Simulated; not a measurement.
# What PBE and MP2 cost for C7H3NO5W

C7H3NO5W has 17 atoms, and is taken here as neutral and with spin multiplicity 3, which need not be its ground state. A run at the MP2/def2-SVP level (229 basis functions) took 27 s, on 4 threads of an Arm Neoverse V1, building on an earlier run. Every run below took under five minutes.

Neighbour distances include: W–N 2.30 Å, W–C 2.02 to 2.12 Å, C–O 1.16 to 1.17 Å, C–N 1.17 Å. Single points, computed with an electronic-structure code. Settings: unrestricted; no search from other starts; core potential; started from an earlier run. Each one ran with 4 threads of an Arm Neoverse V1.
- LDA (def2-TZVP, 461 functions): 21 s; energy −761.22616 hartree
- PBE-D4 (def2-TZVP, 461 functions): 28 s; energy −766.17203 hartree
- r²SCAN-D4 (def2-TZVP, 461 functions): 59 s; energy −766.55196 hartree
- HF (def2-TZVP, 461 functions): 95 s; energy −762.27994 hartree
- PBE0-D4 (def2-TZVP, 461 functions): 68 s; energy −766.06879 hartree
- MP2 (def2-SVP, 229 functions; 13 frozen orbitals): 27 s; energy −763.74703 hartree, correlation energy −2.32980 hartree

No ratio to PBE-D4/def2-TZVP is drawn for r²SCAN-D4/def2-TZVP, PBE0-D4/def2-TZVP or MP2/def2-SVP, because of different settings or a start from an earlier run.

The MP2/def2-SVP run was launched with `dft run in.yaml --threads 4 --pin off --events-out ev --progress --plain --max-ram 6963MiB`.

Each time is the wall time of a single run on a host shared with other jobs, which makes it rough. The program was a development build of December 2026, and later builds may differ in speed. Results belong to these settings; their convergence is not shown here.
